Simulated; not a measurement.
# Timings for In2SbCl3: PBE, CCSD(T) and more

In2SbCl3 has 6 atoms, and is taken here as neutral and with spin multiplicity 1. A run at the CCSD(T)/def2-SVP level (132 basis functions) needed 14 s, on 4 threads of an Intel Xeon Platinum 8559C (Emerald Rapids), building on an earlier run. Every run below took under a minute.

Neighbour distances: In–Sb 2.72 Å, In–In 3.39 Å, In–Cl 2.36 to 2.62 Å. Single points, run with an electronic-structure code. Settings: no search from other starts; core potential; started from an earlier run. Hardware for each run: 4 threads of an Intel Xeon Platinum 8559C (Emerald Rapids).

| Method | Basis | Energy (hartree) | Correlation energy (hartree) | HOMO–LUMO gap (eV) | Dipole (D) | Wall time | Notes |
| --- | --- | --- | --- | --- | --- | --- | --- |
| PBE-D4 | def2-TZVP (261 functions) | −2000.86624 | – | 1.90 | 2.80 | 2.8 s | also forces |
| B97M-V | def2-TZVP (261 functions) | −2001.05205 | – | 2.26 | – | 7.5 s |  |
| r²SCAN-D4 | def2-TZVP (261 functions) | −2001.56556 | – | 2.23 | – | 4.4 s |  |
| BHLYP-D4 | def2-TZVP (261 functions) | −2001.20582 | – | 4.99 | – | 5.5 s |  |
| LC-ωPBE | def2-TZVP (261 functions) | −2001.09405 | – | 7.64 | – | 3.7 s |  |
| PBE0-D4 | def2-TZVP (261 functions) | −2000.97789 | – | 3.47 | – | 4.9 s |  |
| MP2 | def2-TZVP (261 functions) | −1997.91057 | −1.44228 | – | – | 6.0 s | 27 frozen orbitals |
| RPA@PBE | def2-TZVP (261 functions) | −1998.47593 | −2.10605 | – | – | 8.0 s | 27 frozen orbitals |
| CCSD(T) | def2-SVP (132 functions) | −1996.70739 | −0.72777 | – | – | 14 s | 27 frozen orbitals |

No ratio to PBE-D4/def2-TZVP is drawn for the higher levels, since the runs differ in settings.

The CCSD(T)/def2-SVP run was launched with `dft run in.yaml --threads 4 --pin off --events-out ev --progress --plain --max-ram 4787MiB`.

Times are wall-clock times, each measured once on a shared host, where other jobs can slow it. The program was a development build of December 2026, and later builds may differ in speed. Results belong to these settings; their convergence is not shown here.
